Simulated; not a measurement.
# Timings for C2H5Cl3Ge: LDA, CCSD(T) and more

C2H5Cl3Ge (SMILES C[CH2][Ge]([Cl])([Cl])[Cl]) has 11 atoms, and is taken here as neutral and with spin multiplicity 1. A run at the CCSD(T)/def2-SVP level (139 basis functions) needed 19 s, on 4 threads of an Arm Neoverse V2.

Neighbour distances: Ge–Cl 2.14 Å, Ge–C 1.94 Å, C–C 1.52 Å, C–H 1.09 Å. Single points, run with an electronic-structure code. Hardware for each run: 4 threads of an Arm Neoverse V2.

| Method | Basis | Energy (hartree) | Correlation energy (hartree) | HOMO–LUMO gap (eV) | Dipole (D) | Wall time | Notes |
| --- | --- | --- | --- | --- | --- | --- | --- |
| LDA | def2-TZVPP (306 functions) | −3528.68346 | – | 5.41 | – | 2.2 s |  |
| revPBE-D4 | def2-TZVPP (306 functions) | −3536.63950 | – | 5.62 | – | 3.5 s |  |
| B97M-V | def2-TZVPP (306 functions) | −3536.31149 | – | 6.35 | – | 16 s |  |
| r²SCAN-D4 | def2-TZVPP (306 functions) | −3536.90809 | – | 6.14 | 2.98 | 8.0 s | also forces |
| CAM-B3LYP-D4 | def2-TZVPP (306 functions) | −3537.17455 | – | 10.22 | – | 7.5 s |  |
| HSE06-D4 | def2-TZVPP (306 functions) | −3536.22305 | – | 7.08 | – | 7.0 s |  |
| PBE0-D4 | def2-TZVPP (306 functions) | −3536.25089 | – | 7.85 | – | 6.5 s |  |
| B2PLYP | def2-TZVPP (306 functions) | −3536.21765 | – | – | – | 9.5 s | 26 frozen orbitals |
| MP2 | def2-TZVPP (306 functions) | −3533.90307 | −1.16400 | – | – | 6.5 s | 26 frozen orbitals |
| RPA@PBE | def2-TZVPP (306 functions) | −3534.54013 | −1.88419 | – | – | 8.0 s | 26 frozen orbitals |
| CCSD(T) | def2-SVP (139 functions) | −3532.89777 | −0.98643 | – | – | 19 s | 26 frozen orbitals |

At the same numerical settings on the same kind of machine, B2PLYP/def2-TZVPP took about 4.3 times as long as LDA/def2-TZVPP, MP2/def2-TZVPP about 2.9 times and RPA@PBE/def2-TZVPP about 3.6 times. No ratio to LDA/def2-TZVPP is drawn for r²SCAN-D4/def2-TZVPP or CCSD(T)/def2-SVP, since the runs differ in settings.

The CCSD(T)/def2-SVP run was launched with `dft run in.yaml --threads 4 --pin off --events-out ev --progress --plain --max-ram 11315MiB`.

Times are wall-clock times, each measured once on a shared host, where other jobs can slow it. The times of the program are those of a development build of December 2026. Unless noted, its times include a search for a lower state from other starts. Results belong to these settings; their convergence is not shown here.
